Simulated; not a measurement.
# What r²SCAN and CCSD(T) cost for C2HF2Li

C2HF2Li has 6 atoms, and is taken here as neutral and with spin multiplicity 1. A run at the CCSD(T)/def2-TZVPP level (157 basis functions) needed 2.7 min, on 1 thread of an AMD EPYC (Zen 3). Every run below took under five minutes.

Neighbour distances include: C–F 1.33 to 1.43 Å, C–C 1.30 Å, Li–F 1.96 Å, Li–C 1.96 to 2.28 Å. Single points, computed with an electronic-structure code. Hardware for each run: 1 thread of an AMD EPYC (Zen 3).

| Method | Basis | Energy (hartree) | Correlation energy (hartree) | HOMO–LUMO gap (eV) | Dipole (D) | Wall time | Notes |
| --- | --- | --- | --- | --- | --- | --- | --- |
| PBE0 | def2-TZVPD (180 functions) | −283.80021 | – | 5.74 | 4.87 | 21 s | also forces |
| CCSD(T) | def2-TZVPP (157 functions) | −283.61607 | −0.90023 | – | – | 2.7 min | 4 frozen orbitals |

No cost ratio is given, since the runs differ in settings. A busy host probably lengthened the run of PBE0/def2-TZVPD.

Another geometry was used too. Neighbour distances include: C–F 1.35 to 1.42 Å, C–C 1.30 Å, Li–F 1.93 Å, Li–C 1.94 to 2.22 Å. Single point, computed with an electronic-structure code. Settings: def2-SVP (70 functions); no search from other starts. r²SCAN-D4 took 4.5 s on 1 thread of an AMD EPYC (Zen 3). Result: energy −283.62933 hartree.

The CCSD(T)/def2-TZVPP run was launched with `dft run input.yaml --threads 1 --pin off --max-ram 2610MiB --events-out events.jsonl --progress --plain --runs-dir runs`.

Each time is the wall time of a single run on a host shared with other jobs, which makes it rough. The program was a development build of December 2026, and later builds may differ in speed. Unless noted, its times include a search for a lower state from other starts. Results belong to these settings; their convergence is not shown here.
